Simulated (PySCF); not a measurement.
# How long does PBE0 take for C5H5FO2?

C5H5FO2 (SMILES COC1=CC(F)C1=O) has 13 atoms, and is taken here as neutral and with spin multiplicity 1. An NMR calculation at the PBE0/pcSseg-1 level (161 basis functions) took 21 s in PySCF, on 1 thread of an Arm Neoverse V1. Every run below took under five minutes.

Neighbour distances: C–F 1.38 Å, C–O 1.20 to 1.42 Å, C–C 1.35 to 1.55 Å, C–H 1.07 to 1.09 Å. NMR calculations with fields on a grid, run with PySCF 2.14.0 (with in-house routines). Settings: density fitting. Each run used 1 thread of an Arm Neoverse V1.

| Method | Basis | Mean C shielding (ppm) | Mean H shielding (ppm) | HOMO–LUMO gap (eV) | Wall time |
| --- | --- | --- | --- | --- | --- |
| KT2 | ANO-RCC-VDZP (137 functions) | 65.3 | 26.45 | 3.53 | 89 s |
| PBE0 | pcSseg-1 (161 functions) | 53.6 | 26.51 | 5.85 | 21 s |

No ratio is drawn from the two times, since the runs differ in settings.

Times are wall-clock times, each measured once on a shared host, where other jobs can slow it. Results belong to these settings; their convergence is not shown here.
